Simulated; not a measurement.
# The cost of calculations on CH4FInS

CH4FInS has 8 atoms, and is taken here as neutral and with spin multiplicity 1. A run at the r²SCAN-D4/def2-SVP level (92 basis functions) finished in 5.7 s, on 1 thread of an AMD EPYC (Zen 3). Every run below took under ten seconds.

Neighbour distances include: In–F 2.25 Å, In–C 2.64 Å, C–S 1.81 Å, S–H 1.35 to 1.37 Å. Single points, computed with an electronic-structure code. Each one ran with 1 thread of an AMD EPYC (Zen 3).
- r²SCAN-D4 (def2-SVP, 92 functions; no search from other starts; core potential): 5.7 s; energy −728.39594 hartree
- HF (STO-3G, 50 functions): 2.1 s; energy −6213.64328 hartree

No cost ratio is given, since the runs differ in settings.

The r²SCAN-D4/def2-SVP run was launched with `dft run input.yaml --threads 1 --pin off --max-ram 2610MiB --events-out events.jsonl --progress --plain --runs-dir runs`.

Times are wall-clock times, each measured once on a host shared with other jobs, which makes it rough. The program was a development build of December 2026, and later builds may differ in speed. Unless noted, its times include a search for a lower state from other starts. Results belong to these settings; their convergence is not shown here.
